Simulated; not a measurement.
What HF and r²SCAN cost for AlGeSiH5

AlGeSiH5 (SMILES [AlH2][SiH2][GeH]) has 8 atoms, and is taken here as neutral and with spin multiplicity 1. A run at the r²SCAN-D4/def2-SVP level (93 basis functions) finished in 1.7 s, on 2 threads of an Intel Xeon Platinum 8259CL (Cascade Lake). Every run below took under ten seconds.

Neighbour distances include: Ge–Si 2.45 Å, Al–Si 2.43 Å, Ge–H 1.62 Å, Si–H 1.50 Å. Single points, run with an electronic-structure code. Each run used 2 threads of an Intel Xeon Platinum 8259CL (Cascade Lake).

Method     Basis                    Energy (hartree)  HOMO–LUMO gap (eV)  Wall time  Notes
r²SCAN-D4  def2-SVP (93 functions)  −2611.36656       1.88                1.7 s      no search from other starts
HF         STO-3G (41 functions)    −2579.19536       –                   0.28 s

No ratio is drawn from the two times, since the runs differ in settings.

The r²SCAN-D4/def2-SVP run was launched with:
    dft run input.yaml --threads 2 --pin off --max-ram 4350MiB --events-out events.jsonl --progress --plain --runs-dir runs

Times are wall-clock times, each measured once on a shared host, where other jobs can slow it. The program was a development build of December 2026, and later builds may differ in speed. Unless noted, its times include a search for a lower state from other starts. Results belong to these settings; their convergence is not shown here.
